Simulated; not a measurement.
CH5BOSi at 6 levels of theory: results, times and hardware

CH5BOSi has 9 atoms, and is taken here as neutral and with spin multiplicity 1. A run at the CCSD(T)/def2-TZVPP level (205 basis functions) needed 72 s, on 2 threads of an Arm Neoverse V2. Every run below took under five minutes.

Neighbour distances include: B–Si 1.88 Å, C–O 1.21 Å, B–C 1.58 Å, Si–H 1.48 to 1.67 Å. Single points, run with an electronic-structure code. Settings: def2-TZVPP (205 functions). Each run used 2 threads of an Arm Neoverse V2.

Method     Energy (hartree)  Correlation energy (hartree)  HOMO–LUMO gap (eV)  Wall time  Notes
PBE-D4     −430.35555        –                             –                   2.2 s
r²SCAN-D4  −430.56861        –                             –                   4.9 s
B3LYP-D4   −430.71519        –                             –                   2.9 s
PBE0-D4    −430.38899        –                             4.51                3.0 s
ωB97M-V    −430.59034        –                             –                   10 s
CCSD(T)    −429.93787        −0.69151                      –                   72 s       8 frozen orbitals

On like hardware and at like settings, r²SCAN-D4 took about 2.2 times as long as PBE-D4, ωB97M-V about 4.5 times and CCSD(T) about 32 times.

The CCSD(T) run was launched with:
    dft run in.yaml --threads 2 --pin off --events-out ev --progress --plain --max-ram 4352MiB

Each time is the wall time of a single run on a shared host, where other jobs can slow it. The times of the program are those of a development build of December 2026. Unless noted, its times include a search for a lower state from other starts. Results belong to these settings; their convergence is not shown here.
